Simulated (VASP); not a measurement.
# Ta2O4 at 2 levels of theory: results, times and hardware

The system is a slab of composition Ta2O4. A run at the r²SCAN-D3(BJ) level (6 atoms, 18×18×1 k mesh) needed 58 min in VASP, with 1 MPI rank on an Intel Xeon (Emerald Rapids).

Cell: 6 atoms, edges of 3.030, 3.030 and 41.607 Å, angles of 90°, 90° and 120°. Single point with forces and stress, run with VASP 6.6.1. Settings: plane waves to 520 eV with PAW (O, Ta_pv); a 22×22×1 k mesh; no spin polarisation. PBE-D3(BJ) took 31 min with 1 MPI rank on an AMD EPYC (Zen 5). Result: no gap, largest force 0.062 eV/Å.

Another structure of this composition: 6 atoms, edges of 2.966, 2.966 and 42.065 Å, angles of 90°, 90° and 120°. Single point with forces and stress, computed with VASP 6.6.1. Settings: plane waves to 580 eV with PAW (O, Ta_pv); an 18×18×1 k mesh; no spin polarisation. r²SCAN-D3(BJ) took 58 min with 1 MPI rank on an Intel Xeon (Emerald Rapids). Result: no gap, largest force 0.119 eV/Å.

The time of r²SCAN-D3(BJ) includes a first step with PBE, which took 10 min.

Each step of the r²SCAN-D3(BJ) run was launched with `mpirun -np 1 vasp_std > vasp.out`.

Times are wall-clock times, each measured once on a shared host, where other jobs can slow it. The results hold for the settings shown, and need not be converged.
